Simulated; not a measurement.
# How long does PBE0 take for Ge13Te12?

The system is a supercell of composition Ge13Te12 with a charge of +1 per cell. A run at the PBE0 level (25 atoms, 1×1×1 shifted k mesh) took 4.5 min, on 8 threads of an Arm Neoverse V1, building on an earlier run. Every run below took under five minutes.

Cell: 25 atoms, edges of 8.454, 8.454 and 10.941 Å, angles of 90°, 90° and 120°, 27.09 Å³ per atom. Single points with forces, run with an electronic-structure code. Settings: plane waves to 420 eV with PAW (an earlier set); a 1×1×1 shifted k mesh; spin-polarised; total moment held; started from an earlier run. Each one ran with 8 threads of an Arm Neoverse V1.

| Method | Gap (eV) | Largest force (eV/Å) | Net moment (μB) | Wall time | Notes |
| --- | --- | --- | --- | --- | --- |
| PBE | 0.13 | 0.022 | 1.00 | 9.2 s | also populations, field gradients and analysis of states |
| PBE0 | – | 0.230 | – | 4.5 min |  |

No cost ratio is given, since the runs differ in settings. At one k point in this cell, the results of PBE0 may be off.

The PBE0 run was launched with `dft run input.yaml --threads 8 --pin off --max-ram 18841MiB --backend cpu --events-out ev --progress --plain --runs-dir out`.

Each time is the wall time of a single run on a shared host, where other jobs can slow it. The program was a development build of December 2026, and later builds may differ in speed. With spin, its times can include a search for a lower state. Gaps lie between the cell's highest filled and lowest empty level on the k mesh. The 1×1×1 mesh is coarse, and a denser one would cost more. The results hold for the settings shown, and need not be converged.
